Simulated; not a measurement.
The cost of calculations on BaSrYWO6

The system is a periodic cell of composition BaSrYWO6. A run at the r²SCAN level (20 atoms, 6×6×4 k mesh) needed 26 min, on 2 threads of an Intel Xeon at 2.5 GHz (Skylake/Cascade Lake).

Cell: 20 atoms, space group P-1, edges of 5.965, 5.991 and 8.415 Å, angles of 89.4°, 89.9° and 89.7°, 15.03 Å³ per atom. Single points with forces, stress, populations and field gradients, run with an electronic-structure code. Settings: a 6×6×4 k mesh; spin-polarised. Hardware for each run: 2 threads of an Intel Xeon at 2.5 GHz (Skylake/Cascade Lake).

Method  Basis        Gap (eV)  Pressure (GPa)  Largest force (eV/Å)  Net moment (μB)  Wall time
PBE     PAW, 420 eV  none      −4.3            0.883                 1.65             16 min
r²SCAN  PAW, 500 eV  none      −7.0            0.897                 2.00             26 min

No ratio is drawn from the two times, since the runs differ in settings. The forces show that the atoms are well away from equilibrium.

The r²SCAN run was launched with:
    dft run input.yaml --threads 2 --pin off --max-ram 5120MiB --backend cpu --events-out ev --progress --plain --runs-dir out

Times are wall-clock times, each measured once on a shared host, where other jobs can slow it. The times of the program are those of a development build of December 2026. With spin, its times can include a search for a lower state. Results belong to these settings; their convergence is not shown here.
